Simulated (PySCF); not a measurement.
# How long does HSE06 take for C6H4F3P?

C6H4F3P (SMILES FC(F)(F)c1ccpcc1) has 14 atoms, and is taken here as neutral and with spin multiplicity 1. An NMR calculation at the HSE06/def2-SVPD level (245 basis functions) finished in 86 s in PySCF, on 1 thread of an Arm Neoverse V2. Every run below took under five minutes.

Neighbour distances: C–P 1.74 Å, C–F 1.34 to 1.35 Å, C–C 1.38 to 1.50 Å, C–H 1.08 Å. NMR calculations, computed with PySCF 2.14.0 (with in-house routines). Settings: density fitting. Hardware for each run: 1 thread of an Arm Neoverse V2.

| Method | Basis | Mean C shielding (ppm) | Mean H shielding (ppm) | HOMO–LUMO gap (eV) | Wall time | Notes |
| --- | --- | --- | --- | --- | --- | --- |
| B97-D | pcSseg-1 (197 functions) | 41.0 | 22.91 | 3.87 | 49 s | continuum solvent, dichloromethane |
| HSE06 | def2-SVPD (245 functions) | 56.1 | 22.81 | 4.81 | 86 s | also fields on a grid |
| PBE0 | pcSseg-1 (197 functions) | 41.0 | 22.71 | 5.58 | 33 s |  |

No ratio to B97-D/pcSseg-1 is drawn for HSE06/def2-SVPD or PBE0/pcSseg-1, since the runs differ in settings.

Times are wall-clock times, each measured once on a host shared with other jobs, which makes it rough. The results hold for the settings shown, and need not be converged.
